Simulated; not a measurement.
# Timings for AlSnH4F: HF and r²SCAN

AlSnH4F has 7 atoms, and is taken here as neutral and with spin multiplicity 1. A run at the r²SCAN-D4/def2-SVP level (78 basis functions) finished in 3.9 s, on 1 thread of an Intel Xeon at 2.5 GHz (Skylake/Cascade Lake). Every run below took under ten seconds.

Neighbour distances: Al–Sn 2.89 Å, Sn–F 2.10 Å, Al–H 1.55 to 1.70 Å. Single points, run with an electronic-structure code. Each one ran with 1 thread of an Intel Xeon at 2.5 GHz (Skylake/Cascade Lake).

| Method | Basis | Energy (hartree) | Wall time | Notes |
| --- | --- | --- | --- | --- |
| r²SCAN-D4 | def2-SVP (78 functions) | −558.79216 | 3.9 s | no search from other starts; core potential |
| HF | STO-3G (45 functions) | −6302.43413 | 1.5 s |  |

No ratio is drawn from the two times, since the runs differ in settings.

The r²SCAN-D4/def2-SVP run was launched with `dft run input.yaml --threads 1 --pin off --max-ram 2610MiB --events-out events.jsonl --progress --plain --runs-dir runs`.

Times are wall-clock times, each measured once on a shared host, where other jobs can slow it. The program was a development build of December 2026, and later builds may differ in speed. Unless noted, its times include a search for a lower state from other starts. The results hold for the settings shown, and need not be converged.
